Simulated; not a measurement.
# The cost of calculations on InSi2HF2

InSi2HF2 (SMILES F[Si]1(F)[Si][InH]1) has 6 atoms, and is taken here as neutral and with spin multiplicity 1. A run at the CCSD(T)/def2-SVP level (95 basis functions) took 8.4 s, on 1 thread of an Intel Xeon 6975P-C (Granite Rapids). Every run below took under a minute.

Neighbour distances: In–Si 2.49 to 2.97 Å, Si–Si 2.21 Å, Si–F 1.62 to 1.65 Å, In–H 1.74 Å. Single points, run with an electronic-structure code. Settings: core potential. Hardware for each run: 1 thread of an Intel Xeon 6975P-C (Granite Rapids).

| Method | Basis | Energy (hartree) | Correlation energy (hartree) | HOMO–LUMO gap (eV) | Dipole (D) | Wall time | Notes |
| --- | --- | --- | --- | --- | --- | --- | --- |
| PBE0 | def2-TZVPD (231 functions) | −969.16876 | – | 3.77 | 3.20 | 11 s | also forces |
| MP2 | def2-TZVPP (210 functions) | −967.71286 | −1.00891 | – | – | 7.2 s | 16 frozen orbitals |
| CCSD(T) | def2-SVP (95 functions) | −966.90743 | −0.68231 | – | – | 8.4 s | 16 frozen orbitals |

No ratio to PBE0/def2-TZVPD is drawn for MP2/def2-TZVPP or CCSD(T)/def2-SVP, since the runs differ in settings.

The CCSD(T)/def2-SVP run was launched with `dft run input.yaml --threads 1 --pin off --max-ram 2610MiB --events-out events.jsonl --progress --plain --runs-dir runs`.

Each time is the wall time of a single run on a host shared with other jobs, which makes it rough. The times of the program are those of a development build of December 2026. Unless noted, its times include a search for a lower state from other starts. The results hold for the settings shown, and need not be converged.
